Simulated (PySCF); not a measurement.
# Timings for CH7B2N3: PBE, PBE0 and more

CH7B2N3 (SMILES N#C[BH-]1[NH2+][BH2-][NH2+]1) has 13 atoms, and is taken here as neutral and with spin multiplicity 1. An NMR calculation at the PBE0/pcSseg-1 level (137 basis functions) finished in 15 s in PySCF, on 1 thread of an AMD EPYC 7B13 (Zen 3).

Neighbour distances include: C–N 1.15 Å, B–N 1.58 to 1.60 Å, B–C 1.55 Å, N–H 1.01 Å. NMR calculations with field gradients, run with PySCF 2.14.0 (with in-house routines). Settings: pcSseg-1 (137 functions); density fitting.

| Method | Mean C shielding (ppm) | Mean H shielding (ppm) | HOMO–LUMO gap (eV) | Wall time | Hardware | Notes |
| --- | --- | --- | --- | --- | --- | --- |
| OPBE | 60.2 | 29.01 | 6.65 | 17 s | 1 thread, AMD EPYC 7B13 (Zen 3) |  |
| PBE | 52.2 | 29.00 | 6.50 | 29 s | 1 thread, Arm Neoverse V1 |  |
| PBE0 | 53.0 | 29.11 | 8.86 | 15 s | 1 thread, AMD EPYC 7B13 (Zen 3) | also fields on a grid |

No ratio to PBE is drawn for PBE0, since the runs differ in hardware and settings.

Times are wall-clock times, each measured once on a host shared with other jobs, which makes it rough. Results belong to these settings; their convergence is not shown here.
